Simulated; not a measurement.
# The cost of calculations on C4H6Cl2O2

C4H6Cl2O2 (SMILES O=C(O)CCC(Cl)Cl) has 14 atoms, and is taken here as neutral and with spin multiplicity 1. A run at the CCSD(T)/def2-SVP level (150 basis functions) finished in 46 s, on 4 threads of an Arm Neoverse V1.

Neighbour distances include: C–Cl 1.80 to 1.81 Å, C–O 1.22 to 1.35 Å, C–C 1.51 to 1.53 Å, O–H 0.98 Å. Single points, run with an electronic-structure code. Each run used 4 threads of an Arm Neoverse V1.

| Method | Basis | Energy (hartree) | Correlation energy (hartree) | Wall time | Notes |
| --- | --- | --- | --- | --- | --- |
| MP2 | def2-TZVPP (354 functions) | −1225.37232 | −1.51395 | 13 s | 16 frozen orbitals |
| CCSD(T) | def2-SVP (150 functions) | −1224.46953 | −1.28382 | 46 s | 16 frozen orbitals |

No ratio is drawn from the two times, since the runs differ in settings.

Another geometry was used too. Neighbour distances include: C–Cl 1.78 Å, C–O 1.20 to 1.34 Å, C–C 1.51 to 1.53 Å, O–H 0.97 Å. Single point, computed with an electronic-structure code. Settings: def2-SVP (150 functions); no search from other starts. r²SCAN-D4 took 2.4 s on 4 threads of an Arm Neoverse V1. Result: energy −1226.17433 hartree.

The CCSD(T)/def2-SVP run was launched with `dft run input.yaml --threads 4 --pin off --max-ram 7830MiB --events-out events.jsonl --progress --plain --runs-dir runs`.

Each time is the wall time of a single run on a shared host, where other jobs can slow it. The program was a development build of December 2026, and later builds may differ in speed. Unless noted, its times include a search for a lower state from other starts. Results belong to these settings; their convergence is not shown here.
